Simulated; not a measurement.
# NiSi127C128: results and run times by method

The system is a supercell of composition NiSi127C128 with a charge of −1 per cell. A run at the HSE06 level (256 atoms, 1×1×1 shifted k mesh) took 6.7 min, on one NVIDIA GB200 GPU and 8 threads of an Arm Neoverse V2. Every run below took under ten minutes.

Cell: 256 atoms, edges of 12.312, 10.663 and 20.152 Å, angles of 90°, 10.33 Å³ per atom. Single point with forces, populations and analysis of states, computed with an electronic-structure code. Settings: plane waves to 420 eV with PAW; a 1×1×1 shifted k mesh; spin-polarised; symmetry off. HSE06 took 6.7 min on one NVIDIA GB200 GPU and 8 threads of an Arm Neoverse V2. Result: largest force 0.233 eV/Å.

At one k point in this cell, the results of HSE06 may be off.

Starting cell: 256 atoms, edges of 12.312, 10.663 and 20.152 Å, angles of 90°, 10.33 Å³ per atom. Its atoms' positions may differ from those above. Relaxation of the atoms, run with an electronic-structure code. Further output: populations. Settings: plane waves to 420 eV with PAW; a 1×1×1 shifted k mesh; spin-polarised; symmetry off. PBEsol took 19 s on one NVIDIA GB200 GPU and 8 threads of an Arm Neoverse V2. Result: gap 0.71 eV, net moment 3.00 μB.

The HSE06 run was launched with `dft run in.yaml --threads 8 --pin off --max-ram 118750MiB --runs-dir r --events-out ev --progress --plain --backend cuda --devices 0, --max-vram 170GiB`.

Times are wall-clock times, each measured once on a host shared with other jobs, which makes it rough. Other jobs may have used the GPU too. The program was a development build of December 2026, and later builds may differ in speed. With spin, its times can include a search for a lower state. Gaps lie between the cell's highest filled and lowest empty level on the k mesh. The results hold for the settings shown, and need not be converged.
